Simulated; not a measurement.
# Timings for C10H24Cu2N6: PBE, RPA@PBE and more

C10H24Cu2N6 has 42 atoms, and is taken here as neutral and with spin multiplicity 1. A run at the RPA@PBE/def2-SVP level (406 basis functions) needed 8.5 s, on one NVIDIA H100 GPU and 2 threads of an AMD EPYC 7R13 (Zen 3), building on an earlier run.

Neighbour distances: Cu–Cu 2.39 Å, Cu–N 1.88 Å, C–N 1.34 to 1.45 Å, C–H 1.10 to 1.11 Å. Single points, run with an electronic-structure code. Settings: no search from other starts. Each run used one NVIDIA H100 GPU and 2 threads of an AMD EPYC 7R13 (Zen 3).

| Method | Basis | Energy (hartree) | Correlation energy (hartree) | HOMO–LUMO gap (eV) | Wall time | Notes |
| --- | --- | --- | --- | --- | --- | --- |
| PBE-D4 | def2-TZVP (730 functions) | −4004.07827 | – | 3.39 | 5.5 s | density fitting; started from an earlier run; also forces |
| r²SCAN-D4 | def2-TZVP (730 functions) | −4005.01117 | – | 3.68 | 5.5 s | density fitting; started from an earlier run |
| HF | STO-3G (140 functions) | −3951.09984 | – | 7.42 | 3.4 s |  |
| HSE06-D4 | def2-TZVP (730 functions) | −4004.06757 | – | 4.57 | 5.5 s | density fitting; started from an earlier run |
| PBE0-D4 | def2-TZVP (730 functions) | −4004.11739 | – | 5.32 | 6.5 s | density fitting; started from an earlier run |
| ωB97X-V | def2-TZVP (730 functions) | −4004.89936 | – | 9.20 | 9.0 s | density fitting; started from an earlier run |
| PBE-QIDH | def2-TZVP (730 functions) | −4003.38508 | – | – | 17 s | 34 frozen orbitals; density fitting; started from an earlier run; also forces |
| MP2 | def2-SVP (406 functions) | −3999.35102 | −3.10595 | – | 4.6 s | 34 frozen orbitals; started from an earlier run |
| RPA@PBE | def2-SVP (406 functions) | −4000.76442 | −4.73110 | – | 8.5 s | 34 frozen orbitals; started from an earlier run |

No ratio to PBE-D4/def2-TZVP is drawn for the higher levels, because of different settings or a start from an earlier run.

The RPA@PBE/def2-SVP run was launched with `dft run in.yaml --threads 2 --pin off --events-out ev --progress --plain --max-ram 31744MiB --backend cuda --devices 0, --max-vram 18GiB`.

Each time is the wall time of a single run on a host shared with other jobs, which makes it rough. Other jobs may have used the GPU too. The times of the program are those of a development build of December 2026. The results hold for the settings shown, and need not be converged.
